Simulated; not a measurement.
# BGe8PH16: results and run times by method

BGe8PH16 has 26 atoms, and is taken here with a charge of −1 and with spin multiplicity 2. A run at the PBE0-D4/def2-TZVP level (548 basis functions) took 26 s, on one NVIDIA H100 GPU and 2 threads of an AMD EPYC 7R13 (Zen 3).

Neighbour distances include: Ge–Ge 2.45 to 2.47 Å, Ge–P 2.36 to 2.40 Å, B–Ge 2.05 to 2.07 Å, Ge–H 1.55 to 1.56 Å. Single points, run with an electronic-structure code. Settings: def2-TZVP (548 functions); unrestricted; no search from other starts; density fitting. Each one ran with one NVIDIA H100 GPU and 2 threads of an AMD EPYC 7R13 (Zen 3).

| Method | Energy (hartree) | Wall time | Notes |
| --- | --- | --- | --- |
| PBE-D4 | −16989.31995 | 15 s | started from an earlier run |
| BHLYP-D4 | −16991.86716 | 22 s | started from an earlier run |
| PBE0-D4 | −16989.79719 | 26 s |  |

No ratio to PBE-D4 is drawn for BHLYP-D4 or PBE0-D4, because of different settings or a start from an earlier run. The highest filled level lies above zero in at least one run, where the extra charge is then held only by the finite basis.

The PBE0-D4 run was launched with `dft run in.yaml --threads 2 --pin off --events-out ev --progress --plain --max-ram 32768MiB --backend cuda --devices 0, --max-vram 18GiB`.

Times are wall-clock times, each measured once on a shared host, where other jobs can slow it. Other jobs may have used the GPU too. The program was a development build of December 2026, and later builds may differ in speed. The results hold for the settings shown, and need not be converged.
